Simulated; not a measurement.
# The cost of calculations on ZnGeP2

The system is a crystal of composition ZnGeP2. A run at the HSE06 level (8 atoms, 4×4×4 k mesh) needed 2.4 min, on one NVIDIA H100 GPU and 2 threads of an AMD EPYC 7R13 (Zen 3). Every run below took under five minutes.

Cell: 8 atoms, space group R3m, edges of 12.664 Å, angles of 17.6°, 20.35 Å³ per atom. Single points with forces, stress and bands on a path, computed with an electronic-structure code. Settings: no spin polarisation.
- PBE (plane waves to 420 eV with PAW; 8×8×8 mesh): 30 s on 2 threads of an AMD EPYC 7R13 (Zen 3); no gap, pressure 2.3 GPa, largest force 0.252 eV/Å
- r²SCAN (plane waves to 500 eV with PAW; 8×8×8 mesh): 42 s on 2 threads of an AMD EPYC 7R13 (Zen 3); no gap, pressure 0.0 GPa, largest force 0.002 eV/Å
- HSE06 (plane waves to 420 eV with PAW; 4×4×4 mesh): 2.4 min on one NVIDIA H100 GPU and 2 threads of an AMD EPYC 7R13 (Zen 3); no gap, pressure 1.1 GPa, largest force 0.344 eV/Å

No ratio to PBE is drawn for r²SCAN or HSE06, since the runs differ in hardware or settings.

Starting cell: 4 atoms, space group R3m, edges of 6.696 Å, angles of 33.8°, 20.72 Å³ per atom. Relaxations of cell and atoms, run with an electronic-structure code. Settings: an 8×8×8 k mesh; no spin polarisation. Hardware for each run: 2 threads of an Arm Neoverse V2.
- PBEsol (plane waves to 420 eV with PAW; also fields on a grid): 43 s; relaxed volume 19.85 Å³/atom, no gap
- r²SCAN (plane waves to 500 eV with PAW): 78 s; relaxed volume 20.09 Å³/atom, no gap

No ratio is drawn from the two times, since the runs differ in settings.

The r²SCAN (relaxation) run was launched with `dft run input.yaml --threads 2 --pin off --max-ram 2211MiB --backend cpu --events-out ev --progress --plain --runs-dir out`.

Each time is the wall time of a single run on a shared host, where other jobs can slow it. Other jobs may have used the GPU too. The times of the program are those of a development build of December 2026. The 4×4×4 mesh is coarse, and a denser one would cost more. The results hold for the settings shown, and need not be converged.
